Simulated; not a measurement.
# How long does CCSD(T) take for CH6Se?

CH6Se (SMILES C.[SeH2]) has 8 atoms, and is taken here as neutral and with spin multiplicity 1. A run at the CCSD(T)/def2-TZVPPD level (196 basis functions) took 39 s, on 4 threads of an Arm Neoverse V1. Every run below took under a minute.

Neighbour distances: Se–H 1.47 Å, C–H 1.09 Å. No bond of normal length joins CH4 and H2Se, which come within 3.15 Å. Single points, run with an electronic-structure code. Each run used 4 threads of an Arm Neoverse V1.

| Method | Basis | Energy (hartree) | Correlation energy (hartree) | HOMO–LUMO gap (eV) | Wall time | Notes |
| --- | --- | --- | --- | --- | --- | --- |
| BLYP-D4 | def2-TZVPPD (196 functions) | −2443.29041 | – | – | 1.4 s |  |
| PBE-D4 | def2-TZVPPD (196 functions) | −2442.85239 | – | – | 1.1 s |  |
| B97M-V | def2-TZVPPD (196 functions) | −2442.84403 | – | – | 4.6 s |  |
| r²SCAN-D4 | def2-TZVPPD (196 functions) | −2443.23923 | – | – | 2.2 s |  |
| HF | STO-3G (29 functions) | −2414.41790 | – | – | 0.10 s |  |
| HSE06-D4 | def2-TZVPPD (196 functions) | −2442.94131 | – | – | 1.7 s |  |
| PBE0-D4 | def2-TZVPPD (196 functions) | −2442.94186 | – | 6.92 | 1.5 s |  |
| ωB97M-V | def2-TZVPPD (196 functions) | −2443.10014 | – | – | 5.5 s |  |
| B2PLYP | def2-TZVPPD (196 functions) | −2442.85708 | – | – | 2.6 s | 10 frozen orbitals |
| MP2 | def2-QZVPPD (359 functions) | −2442.07171 | −0.80354 | – | 12 s | 10 frozen orbitals |
| CCSD(T) | def2-TZVPPD (196 functions) | −2441.75825 | −0.53961 | – | 39 s | 10 frozen orbitals |

At the same numerical settings on the same kind of machine, ωB97M-V/def2-TZVPPD took about 5.0 times as long as PBE-D4/def2-TZVPPD, B2PLYP/def2-TZVPPD about 2.3 times and CCSD(T)/def2-TZVPPD about 35 times. No ratio to PBE-D4/def2-TZVPPD is drawn for MP2/def2-QZVPPD, since the runs differ in settings.

The CCSD(T)/def2-TZVPPD run was launched with `dft run in.yaml --threads 4 --pin off --events-out ev --progress --plain --max-ram 9574MiB`.

Each time is the wall time of a single run on a host shared with other jobs, which makes it rough. The program was a development build of December 2026, and later builds may differ in speed. Unless noted, its times include a search for a lower state from other starts. The results hold for the settings shown, and need not be converged.
